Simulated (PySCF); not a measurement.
# The cost of calculations on C7H19FGeSi2

C7H19FGeSi2 (SMILES C=C[SiH]([CH2][GeH2][CH3])C[Si](C)(C)F) has 30 atoms, and is taken here as neutral and with spin multiplicity 1. An NMR calculation at the mPW1PW91/6-31G* level (218 basis functions) finished in 62 s in PySCF, on 1 thread of an Arm Neoverse V2. Every run below took under five minutes.

Neighbour distances include: Ge–C 1.96 to 1.98 Å, Si–F 1.60 Å, Si–C 1.89 to 1.92 Å, C–C 1.34 Å. NMR calculation, computed with PySCF 2.14.0 (with in-house routines). Settings: 6-31G* (218 functions); density fitting. mPW1PW91 took 62 s on 1 thread of an Arm Neoverse V2. Result: mean C shielding 156.8 ppm, mean H shielding 30.46 ppm, HOMO–LUMO gap 7.53 eV.

The geometry is the same as above. Single point, run with PySCF 2.14.0 (with in-house routines). Settings: 6-31G* (218 functions); density fitting. HF took 12 s on 1 thread of an Arm Neoverse V2. Result: energy −3028.57435 hartree, HOMO–LUMO gap 13.88 eV, dipole 2.01 D.

Times are wall-clock times, each measured once on a shared host, where other jobs can slow it. The results hold for the settings shown, and need not be converged.
